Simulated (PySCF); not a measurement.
Timings for C8H9N: OLYP, PBE0 and more

C8H9N (SMILES C=CC=C(C=C)CC#N) has 18 atoms, and is taken here as neutral and with spin multiplicity 1. An NMR calculation at the PBE0/pcSseg-1 level (198 basis functions) needed 78 s in PySCF, on 1 thread of an Arm Neoverse N1. Every run below took under five minutes.

Neighbour distances: C–N 1.14 Å, C–C 1.33 to 1.51 Å, C–H 1.08 to 1.09 Å. NMR calculations, run with PySCF 2.14.0 (with in-house routines). Settings: density fitting. Each one ran with 1 thread of an Arm Neoverse N1.

Method   Basis                     Mean C shielding (ppm)  Mean H shielding (ppm)  HOMO–LUMO gap (eV)  Wall time  Notes
OLYP     3-21G (99 functions)      106.2                   27.58                   3.28                18 s       continuum solvent, chloroform
PBE0     pcSseg-1 (198 functions)  67.5                    26.17                   4.90                78 s       also field gradients, a triplet excitation and fields on a grid
ωB97X-D  cc-pVDZ (171 functions)   86.1                    26.47                   8.29                2.0 min    also fields on a grid

No ratio to OLYP/3-21G is drawn for PBE0/pcSseg-1 or ωB97X-D/cc-pVDZ, since the runs differ in settings.

Each time is the wall time of a single run on a host shared with other jobs, which makes it rough. Results belong to these settings; their convergence is not shown here.
